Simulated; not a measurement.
# Timings for RbCo2As2: PBE and r²SCAN

The system is a crystal of composition RbCo2As2. A run at the r²SCAN level (5 atoms, 10×10×10 k mesh) finished in 1.7 min, on 2 threads of an Arm Neoverse N1. Every run below took under five minutes.

Cell: 5 atoms, space group I4/mmm, edges of 3.756, 3.756 and 7.621 Å, angles of 104.3°, 104.3° and 90°, 20.16 Å³ per atom. Single points with forces, stress, Bader charges and fields on a grid, computed with an electronic-structure code. Settings: plane waves to 500 eV with PAW; a 10×10×10 k mesh; no spin polarisation. Each run used 2 threads of an Arm Neoverse N1.

| Method | Gap (eV) | Pressure (GPa) | Largest force (eV/Å) | Wall time |
| --- | --- | --- | --- | --- |
| PBE | none | 2.7 | 0.422 | 75 s |
| r²SCAN | none | 0.0 | 0.014 | 1.7 min |

No cost ratio is given, since the runs differ in settings.

The r²SCAN run was launched with `dft run input.yaml --threads 2 --pin off --max-ram 4096MiB --backend cpu --events-out ev --progress --plain --runs-dir out`.

Each time is the wall time of a single run on a host shared with other jobs, which makes it rough. The program was a development build of December 2026, and later builds may differ in speed. The results hold for the settings shown, and need not be converged.
